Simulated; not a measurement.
# The cost of calculations on Li16S7O

The system is a periodic cell of composition Li16S7O. A run at the r²SCAN level (96 atoms, 1×1×1 shifted k mesh) finished in 11 s, on one NVIDIA H100 GPU and 2 threads of an AMD EPYC 7R13 (Zen 3).

Cell: 96 atoms, space group P1, edges of 11.105 Å, angles of 90°, 14.27 Å³ per atom. Single point with forces, populations and analysis of states, run with an electronic-structure code. Settings: plane waves to 500 eV with PAW; a 1×1×1 shifted k mesh; no spin polarisation; symmetry off. r²SCAN took 11 s on one NVIDIA H100 GPU and 2 threads of an AMD EPYC 7R13 (Zen 3). Result: gap 4.34 eV, largest force 0.032 eV/Å.

Starting cell: 96 atoms, space group P1, edges of 11.055 Å, angles of 90°, 14.08 Å³ per atom. Relaxation of the atoms and part of the cell, computed with an electronic-structure code. Further output: populations. Settings: plane waves to 420 eV with PAW; a 1×1×1 shifted k mesh; no spin polarisation; symmetry off. PBEsol took 26 s on one NVIDIA H100 GPU and 2 threads of an AMD EPYC 7R13 (Zen 3). Result: relaxed volume 14.27 Å³/atom, gap 3.69 eV.

The r²SCAN run was launched with `dft run in.yaml --threads 2 --pin off --max-ram 20900MiB --runs-dir r --events-out ev --progress --plain --backend cuda --devices 0, --max-vram 18GiB`.

Each time is the wall time of a single run on a host shared with other jobs, which makes it rough. Other jobs may have used the GPU too. The program was a development build of December 2026, and later builds may differ in speed. Gaps are read on the k mesh, which can miss the band edges. The results hold for the settings shown, and need not be converged.
